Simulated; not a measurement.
Timings for C3H8OS: PBE, CCSD(T) and more

C3H8OS (SMILES CCS(C)=O) has 13 atoms, and is taken here as neutral and with spin multiplicity 1. A run at the CCSD(T)/def2-TZVPP level (278 basis functions) took 4.4 min, on 4 threads of an Arm Neoverse V2. Every run below took under five minutes.

Neighbour distances: S–O 1.48 Å, C–S 1.80 to 1.82 Å, C–C 1.51 Å, C–H 1.09 Å. Single points, computed with an electronic-structure code. Each one ran with 4 threads of an Arm Neoverse V2.

Method     Basis                       Energy (hartree)  Correlation energy (hartree)  HOMO–LUMO gap (eV)  Dipole (D)  Wall time  Notes
PBE-D4     def2-TZVPP (278 functions)  −592.21170        –                             5.21                3.62        3.2 s      also forces
r²SCAN-D4  def2-TZVPP (278 functions)  −592.48344        –                             5.83                3.76        5.5 s      also forces
B3LYP-D4   def2-TZVPP (278 functions)  −592.65647        –                             6.94                3.84        6.0 s      also forces
PBE0-D4    def2-TZVPP (278 functions)  −592.25932        –                             7.47                –           3.6 s
ωB97X-V    def2-TZVPP (278 functions)  −592.49658        –                             11.74               –           9.0 s
B2PLYP     def2-TZVPP (278 functions)  −592.32380        –                             –                   –           7.5 s      9 frozen orbitals
MP2        def2-QZVPP (538 functions)  −591.75351        −1.02540                      –                   –           32 s       9 frozen orbitals
CCSD(T)    def2-TZVPP (278 functions)  −591.74847        −1.04233                      –                   –           4.4 min    9 frozen orbitals

On like hardware and at like settings, r²SCAN-D4/def2-TZVPP took about 1.7 times as long as PBE-D4/def2-TZVPP, and B3LYP-D4/def2-TZVPP about 1.9 times. No ratio to PBE-D4/def2-TZVPP is drawn for the other higher levels, since the runs differ in settings.

The CCSD(T)/def2-TZVPP run was launched with:
    dft run in.yaml --threads 4 --pin off --events-out ev --progress --plain --max-ram 10444MiB

Each time is the wall time of a single run on a shared host, where other jobs can slow it. The program was a development build of December 2026, and later builds may differ in speed. Unless noted, its times include a search for a lower state from other starts. Results belong to these settings; their convergence is not shown here.
